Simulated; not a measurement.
The cost of calculations on C8H21GeN

C8H21GeN has 31 atoms, and is taken here as neutral and with spin multiplicity 1. A run at the RPA@PBE/def2-SVP level (263 basis functions) took 25 s, on 4 threads of an Arm Neoverse V2, building on an earlier run. Every run below took under a minute.

Neighbour distances include: Ge–N 1.87 Å, Ge–C 1.98 to 1.99 Å, C–N 1.45 Å, C–C 1.53 to 1.54 Å. Single points, run with an electronic-structure code. Settings: no search from other starts. Each one ran with 4 threads of an Arm Neoverse V2.

Method     Basis                      Energy (hartree)  Correlation energy (hartree)  HOMO–LUMO gap (eV)  Wall time  Notes
PBE-D4     def2-SVP (263 functions)   −2447.92261       –                             5.09                6.0 s      started from an earlier run
r²SCAN-D4  def2-TZVP (453 functions)  −2449.17230       –                             5.61                23 s       started from an earlier run
HF         6-31G (150 functions)      −2444.51469       –                             14.35               2.8 s
B3LYP-D4   6-31G (150 functions)      −2448.94081       –                             7.05                5.5 s
PBE0-D4    def2-SVP (263 functions)   −2448.05345       –                             7.33                12 s       started from an earlier run
MP2        def2-SVP (263 functions)   −2446.04298       −1.57151                      –                   13 s       18 frozen orbitals; started from an earlier run
RPA@PBE    def2-SVP (263 functions)   −2446.96565       −2.57881                      –                   25 s       18 frozen orbitals; started from an earlier run

At the same numerical settings on the same kind of machine, B3LYP-D4/6-31G took about 2.0 times as long as HF/6-31G. No ratio to HF/6-31G is drawn for PBE0-D4/def2-SVP, MP2/def2-SVP or RPA@PBE/def2-SVP, since the runs differ in settings.

The RPA@PBE/def2-SVP run was launched with:
    dft run in.yaml --threads 4 --pin off --events-out ev --progress --plain --max-ram 6963MiB

Times are wall-clock times, each measured once on a shared host, where other jobs can slow it. The program was a development build of December 2026, and later builds may differ in speed. Results belong to these settings; their convergence is not shown here.
